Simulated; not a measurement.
# What HF and r²SCAN cost for GaB2SiH4Cl

GaB2SiH4Cl (SMILES [SiH3][B]1[BH][Ga]1[Cl]) has 9 atoms, and is taken here as neutral and with spin multiplicity 1. A run at the r²SCAN-D4/def2-SVP level (116 basis functions) took 2.4 s, on 2 threads of an Intel Xeon Platinum 8259CL (Cascade Lake). Every run below took under ten seconds.

Neighbour distances include: Ga–Cl 2.15 Å, Ga–B 2.21 to 2.26 Å, B–Si 1.94 Å, B–B 1.49 Å. Single points, run with an electronic-structure code. Each one ran with 2 threads of an Intel Xeon Platinum 8259CL (Cascade Lake).

| Method | Basis | Energy (hartree) | HOMO–LUMO gap (eV) | Wall time | Notes |
| --- | --- | --- | --- | --- | --- |
| r²SCAN-D4 | def2-SVP (116 functions) | −2726.00664 | 1.98 | 2.4 s | no search from other starts |
| HF | STO-3G (50 functions) | −2692.06126 | – | 0.63 s |  |

No ratio is drawn from the two times, since the runs differ in settings.

The r²SCAN-D4/def2-SVP run was launched with `dft run input.yaml --threads 2 --pin off --max-ram 4350MiB --events-out events.jsonl --progress --plain --runs-dir runs`.

Times are wall-clock times, each measured once on a shared host, where other jobs can slow it. The program was a development build of December 2026, and later builds may differ in speed. Unless noted, its times include a search for a lower state from other starts. Results belong to these settings; their convergence is not shown here.
